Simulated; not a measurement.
# What LDA and CCSD(T) cost for C4HF5

C4HF5 (SMILES FC1=CC(F)(F)C1(F)F) has 10 atoms, and is taken here as neutral and with spin multiplicity 1. A run at the CCSD(T)/def2-SVP level (131 basis functions) took 19 s, on 4 threads of an AMD EPYC 9R14 (Zen 4). Every run below took under a minute.

Neighbour distances: C–F 1.30 to 1.34 Å, C–C 1.33 to 1.57 Å, C–H 1.08 Å. Single points, computed with an electronic-structure code. Each run used 4 threads of an AMD EPYC 9R14 (Zen 4).

| Method | Basis | Energy (hartree) | Correlation energy (hartree) | HOMO–LUMO gap (eV) | Dipole (D) | Wall time | Notes |
| --- | --- | --- | --- | --- | --- | --- | --- |
| LDA | def2-TZVPP (293 functions) | −647.94148 | – | 5.63 | – | 1.2 s |  |
| revPBE-D4 | def2-TZVPP (293 functions) | −652.27735 | – | 5.75 | – | 1.8 s |  |
| B97M-V | def2-TZVPP (293 functions) | −652.28724 | – | 6.36 | – | 7.0 s |  |
| r²SCAN-D4 | def2-TZVPP (293 functions) | −652.17559 | – | 6.21 | 2.38 | 4.1 s | also forces |
| HF | def2-TZVP (285 functions) | −649.45927 | – | – | – | 1.5 s |  |
| CAM-B3LYP-D4 | def2-TZVPP (293 functions) | −652.27879 | – | 10.64 | – | 3.5 s |  |
| HSE06-D4 | def2-TZVPP (293 functions) | −651.79172 | – | 7.32 | – | 3.2 s |  |
| PBE0-D4 | def2-TZVPP (293 functions) | −651.81956 | – | 8.11 | – | 2.9 s |  |
| B2PLYP | def2-TZVPP (293 functions) | −652.06518 | – | – | – | 6.0 s | 9 frozen orbitals |
| MP2 | def2-TZVPP (293 functions) | −651.30152 | −1.84192 | – | – | 4.1 s | 9 frozen orbitals |
| RPA@PBE | def2-TZVPP (293 functions) | −652.11847 | −2.77097 | – | – | 6.5 s | 9 frozen orbitals |
| CCSD(T) | def2-SVP (131 functions) | −650.13751 | −1.48134 | – | – | 19 s | 9 frozen orbitals |

At the same numerical settings on the same kind of machine, B2PLYP/def2-TZVPP took about 4.8 times as long as LDA/def2-TZVPP, MP2/def2-TZVPP about 3.2 times and RPA@PBE/def2-TZVPP about 5.2 times. No ratio to LDA/def2-TZVPP is drawn for r²SCAN-D4/def2-TZVPP or CCSD(T)/def2-SVP, since the runs differ in settings.

The CCSD(T)/def2-SVP run was launched with `dft run in.yaml --threads 4 --pin off --events-out ev --progress --plain --max-ram 11315MiB`.

Times are wall-clock times, each measured once on a shared host, where other jobs can slow it. The times of the program are those of a development build of December 2026. Unless noted, its times include a search for a lower state from other starts. The results hold for the settings shown, and need not be converged.
